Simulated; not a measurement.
# CH3AgO at 2 levels of theory: results, times and hardware

CH3AgO (SMILES C[O][Ag]) has 6 atoms, and is taken here as neutral and with spin multiplicity 1. A geometry optimisation at the PBE0-D4/def2-SVP level (74 basis functions) needed 11 s, on 1 thread of an Intel Xeon 6975P-C (Granite Rapids). Every run below took under a minute.

Neighbour distances at the start: Ag–O 2.03 Å, C–O 1.33 Å, C–H 1.05 to 1.17 Å. Geometry optimisation, run with an electronic-structure code. Settings: def2-SVP (74 functions); core potential. PBE0-D4 took 11 s on 1 thread of an Intel Xeon 6975P-C (Granite Rapids). Result: energy −261.82235 hartree, dipole 3.96 D.

Neighbour distances at the start: Ag–O 2.04 Å, C–O 1.39 Å, C–H 1.12 Å. Geometry optimisation, computed with an electronic-structure code. Settings: def2-TZVP (120 functions); core potential. r²SCAN-D4 took 41 s on 1 thread of an Arm Neoverse V1. Result: energy −262.11525 hartree, dipole 3.53 D.

The PBE0-D4/def2-SVP run was launched with `dft run input.yaml --threads 1 --pin off --max-ram 2048MiB --backend cpu --events-out ev --progress --plain --runs-dir out`.

Times are wall-clock times, each measured once on a shared host, where other jobs can slow it. The program was a development build of December 2026, and later builds may differ in speed. Unless noted, its times include a search for a lower state from other starts. The results hold for the settings shown, and need not be converged.
